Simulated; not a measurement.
# Ti23CuO48: results and run times by method

The system is a supercell of composition Ti23CuO48 with a charge of −1 per cell. A run at the HSE06 level (72 atoms, 1×1×1 shifted k mesh) finished in 12 min, on 7 threads of an Arm Neoverse V2.

Starting cell: 72 atoms, edges of 9.183, 9.183 and 8.817 Å, angles of 90°, 10.33 Å³ per atom. Relaxation of the atoms, computed with an electronic-structure code. Further output: populations. Settings: plane waves to 420 eV with PAW; a 1×1×1 shifted k mesh; no spin polarisation; symmetry off. PBEsol took 1.9 min on 7 threads of an Arm Neoverse V2. Result: gap 0.23 eV.

Cell: 72 atoms, edges of 9.183, 9.183 and 8.817 Å, angles of 90°, 10.33 Å³ per atom. Its atoms' positions may differ from those above. Single point with forces, populations and analysis of states, run with an electronic-structure code. Settings: plane waves to 420 eV with PAW; a 1×1×1 shifted k mesh; no spin polarisation; symmetry off. HSE06 took 12 min on 7 threads of an Arm Neoverse V2. Result: gap 2.03 eV, largest force 0.603 eV/Å.

The forces show that the atoms are well away from equilibrium.

Each time is the wall time of a single run on a host shared with other jobs, which makes it rough. The times of the program are those of a development build of December 2026. Gaps lie between the cell's highest filled and lowest empty level on the k mesh. The 1×1×1 mesh is coarse, and a denser one would cost more. The results hold for the settings shown, and need not be converged.
